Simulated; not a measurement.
# What PBE and CCSD(T) cost for C4H

C4H has 5 atoms, and is taken here as neutral and with spin multiplicity 2. A run at the CCSD(T)/def2-TZVPP level (138 basis functions) took 30 s, on 2 threads of an Arm Neoverse V2.

Neighbour distances: C–C 1.39 to 1.49 Å, C–H 1.07 Å. Single points, computed with an electronic-structure code. Settings: def2-TZVPP (138 functions); unrestricted. Each run used 2 threads of an Arm Neoverse V2.
- PBE-D4: 1.6 s; energy −152.59575 hartree
- r²SCAN-D4: 2.8 s; energy −152.70015 hartree
- B3LYP-D4: 1.7 s; energy −152.78695 hartree
- PBE0-D4: 1.6 s; energy −152.59911 hartree
- ωB97M-V: 5.5 s; energy −152.73328 hartree
- CCSD(T) (4 frozen orbitals): 30 s; energy −152.43983 hartree, correlation energy −0.60959 hartree

No ratio to PBE-D4 is drawn for the higher levels, because of different settings or searches for a lower state.

The CCSD(T) run was launched with `dft run in.yaml --threads 2 --pin off --events-out ev --progress --plain --max-ram 4352MiB`.

Times are wall-clock times, each measured once on a shared host, where other jobs can slow it. The program was a development build of December 2026, and later builds may differ in speed. Unless noted, its times include a search for a lower state from other starts. The results hold for the settings shown, and need not be converged.
